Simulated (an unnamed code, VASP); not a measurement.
# Al31NO48: results and run times by method

The system is a supercell of composition Al31NO48. A run at the HSE06 level (80 atoms, 1×1×1 k mesh) took 36 s in the unnamed code, on 8 threads of an AMD EPYC 9R45 (Zen 5), building on an earlier run.

Cell: 80 atoms, edges of 10.361 Å, angles of 55.3°, 8.76 Å³ per atom. Single points with forces, computed with the unnamed code. Settings: a 1×1×1 k mesh; no spin polarisation. Hardware for each run: 8 threads of an AMD EPYC 9R45 (Zen 5).
- PBE (plane waves to 420 eV with PAW (an earlier set); started from an earlier run): 2.3 s; gap 1.87 eV, largest force 0.019 eV/Å
- r²SCAN (plane waves to 500 eV with PAW (an earlier set)): 5.5 s; gap 2.17 eV, largest force 0.518 eV/Å
- HSE06 (plane waves to 420 eV with PAW (an earlier set); started from an earlier run; also populations and analysis of states): 36 s; gap 3.30 eV, largest force 1.749 eV/Å

No ratio to PBE is drawn for r²SCAN or HSE06, since the runs differ in settings. From PBE to HSE06 the gap goes from 1.87 to 3.30 eV.

The cell is the same as above. Single point with forces and stress, computed with VASP 6.6.1. Settings: plane waves to 520 eV with PAW (Al, N, O); a 1×1×1 k mesh; no spin polarisation; HSE06 (PRECFOCK = Fast). Result: gap 3.30 eV, pressure −6.8 GPa, largest force 1.278 eV/Å.

The forces show that the atoms are well away from equilibrium.

The HSE06 (unnamed code) run was launched with `dft run input.yaml --threads 8 --pin off --max-ram 18841MiB --backend cpu --events-out ev --progress --plain --runs-dir out`.

Times are wall-clock times, each measured once on a host shared with other jobs, which makes it rough. The unnamed code was a development build of December 2026, and later builds may differ in speed. Gaps lie between the cell's highest filled and lowest empty level on the k mesh. The 1×1×1 mesh is coarse, and a denser one would cost more. The results hold for the settings shown, and need not be converged.
